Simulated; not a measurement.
# C2H5CaClSi at 2 levels of theory: results, times and hardware

C2H5CaClSi has 10 atoms, and is taken here as neutral and with spin multiplicity 1. A run at the CCSD(T)/def2-SVP level (113 basis functions) took 9.9 s, on 2 threads of an Arm Neoverse V2.

Neighbour distances include: Ca–Cl 2.45 Å, Ca–Si 2.81 Å, Ca–C 2.62 Å, Si–C 1.92 to 2.06 Å. Single points, computed with an electronic-structure code. Each one ran with 2 threads of an Arm Neoverse V2.
- MP2 (def2-TZVPP, 252 functions; 17 frozen orbitals): 6.3 s; energy −1504.80068 hartree, correlation energy −0.86632 hartree
- CCSD(T) (def2-SVP, 113 functions; 17 frozen orbitals): 9.9 s; energy −1504.22390 hartree, correlation energy −0.71390 hartree

No cost ratio is given, since the runs differ in settings.

The CCSD(T)/def2-SVP run was launched with `dft run input.yaml --threads 2 --pin off --max-ram 4350MiB --events-out events.jsonl --progress --plain --runs-dir runs`.

Each time is the wall time of a single run on a host shared with other jobs, which makes it rough. The times of the program are those of a development build of December 2026. Unless noted, its times include a search for a lower state from other starts. Results belong to these settings; their convergence is not shown here.
